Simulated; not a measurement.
# The cost of calculations on BaUTe4

The system is a crystal of composition BaUTe4. A run at the r²SCAN level (12 atoms, 6×6×4 k mesh) needed 12 min, on 1 thread of an AMD EPYC 7R43 (Zen 3).

Cell: 12 atoms, space group C2/m, edges of 8.612, 8.612 and 10.363 Å, angles of 125.9°, 125.9° and 42.9°, 33.90 Å³ per atom. Single points with forces, stress, populations and field gradients, run with an electronic-structure code. Settings: a 6×6×4 k mesh; no spin polarisation. Hardware for each run: 1 thread of an AMD EPYC 7R43 (Zen 3).

| Method | Basis | Gap (eV) | Pressure (GPa) | Largest force (eV/Å) | Wall time | Notes |
| --- | --- | --- | --- | --- | --- | --- |
| PBE | PAW, 550 eV | none | 0.4 | 0.021 | 4.9 min | also fields on a grid |
| r²SCAN | PAW, 500 eV | none | 0.7 | 0.308 | 12 min |  |

No ratio is drawn from the two times, since the runs differ in settings.

The r²SCAN run was launched with `dft run input.yaml --threads 1 --pin off --max-ram 3072MiB --backend cpu --events-out ev --progress --plain --runs-dir out`.

Each time is the wall time of a single run on a host shared with other jobs, which makes it rough. The program was a development build of December 2026, and later builds may differ in speed. Results belong to these settings; their convergence is not shown here.
